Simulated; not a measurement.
# What PBE and PBE0 cost for B6As6

B6As6 has 12 atoms, and is taken here with a charge of +1 and with spin multiplicity 2. A run at the PBE0-D4/def2-TZVP level (474 basis functions) took 12 s, on one NVIDIA H100 GPU and 2 threads of an AMD EPYC 7R13 (Zen 3). Every run below took under a minute.

Neighbour distances: As–As 2.47 to 2.48 Å, B–As 2.01 to 2.34 Å, B–B 1.75 to 2.05 Å. Single points, run with an electronic-structure code. Settings: def2-TZVP (474 functions); unrestricted; no search from other starts; density fitting. Each run used one NVIDIA H100 GPU and 2 threads of an AMD EPYC 7R13 (Zen 3).
- LDA (started from an earlier run): 8.0 s; energy −13542.97160 hartree
- PBE-D4 (started from an earlier run): 10 s; energy −13562.06045 hartree
- PBE0-D4: 12 s; energy −13562.44415 hartree

No ratio to PBE-D4 is drawn for PBE0-D4, since the runs differ in settings.

The PBE0-D4 run was launched with `dft run in.yaml --threads 2 --pin off --events-out ev --progress --plain --max-ram 32768MiB --backend cuda --devices 0, --max-vram 18GiB`.

Each time is the wall time of a single run on a shared host, where other jobs can slow it. Other jobs may have used the GPU too. The times of the program are those of a development build of December 2026. Results belong to these settings; their convergence is not shown here.
